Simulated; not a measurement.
# Cd3SO2 at 2 levels of theory: results, times and hardware

The system is a crystal of composition Cd3SO2. A run at the r²SCAN level (6 atoms, 10×10×10 k mesh) took 2.0 min, on 1 thread of an Intel Xeon Platinum 8375C (Ice Lake). Every run below took under five minutes.

Cell: 6 atoms, space group Imm2, edges of 6.613 Å, angles of 146.5°, 59.4° and 132.5°, 19.45 Å³ per atom. Single points with forces and stress, run with an electronic-structure code. Settings: a 10×10×10 k mesh; no spin polarisation. Each one ran with 1 thread of an Intel Xeon Platinum 8375C (Ice Lake).

| Method | Basis | Gap (eV) | Pressure (GPa) | Largest force (eV/Å) | Wall time | Notes |
| --- | --- | --- | --- | --- | --- | --- |
| PBE | PAW, 420 eV | none | 0.0 | 0.002 | 4.4 min | also bands on a path, DOS, Bader charges and populations |
| r²SCAN | PAW, 500 eV | 0.19 | −2.8 | 0.117 | 2.0 min |  |

No ratio is drawn from the two times, since the runs differ in settings.

The r²SCAN run was launched with `dft run input.yaml --threads 1 --pin off --max-ram 2560MiB --backend cpu --events-out ev --progress --plain --runs-dir out`.

Each time is the wall time of a single run on a shared host, where other jobs can slow it. The times of the program are those of a development build of December 2026. Gaps are read on the k mesh, which can miss the band edges. Results belong to these settings; their convergence is not shown here.
